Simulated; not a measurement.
# What PBE and r²SCAN cost for MgB2H8

The system is a periodic cell of composition MgB2H8. A run at the r²SCAN level (22 atoms, 7×5×4 k mesh) finished in 78 s, on 1 thread of an Arm Neoverse V2. Every run below took under five minutes.

Cell: 22 atoms, space group Pmc2_1, edges of 4.312, 6.097 and 8.391 Å, angles of 90°, 10.03 Å³ per atom. Single points with forces, stress, populations and field gradients, computed with an electronic-structure code. Settings: a 7×5×4 k mesh; no spin polarisation. Hardware for each run: 1 thread of an Arm Neoverse V2.
- PBE (plane waves to 420 eV with PAW): 37 s; gap 6.09 eV, pressure 0.0 GPa, largest force 0.028 eV/Å
- r²SCAN (plane waves to 500 eV with PAW; also fields on a grid): 78 s; gap 6.65 eV, pressure −1.1 GPa, largest force 0.150 eV/Å

No ratio is drawn from the two times, since the runs differ in settings.

The r²SCAN run was launched with `dft run input.yaml --threads 1 --pin off --max-ram 2560MiB --backend cpu --events-out ev --progress --plain --runs-dir out`.

Each time is the wall time of a single run on a host shared with other jobs, which makes it rough. The times of the program are those of a development build of December 2026. Gaps are read on the k mesh, which can miss the band edges. The results hold for the settings shown, and need not be converged.
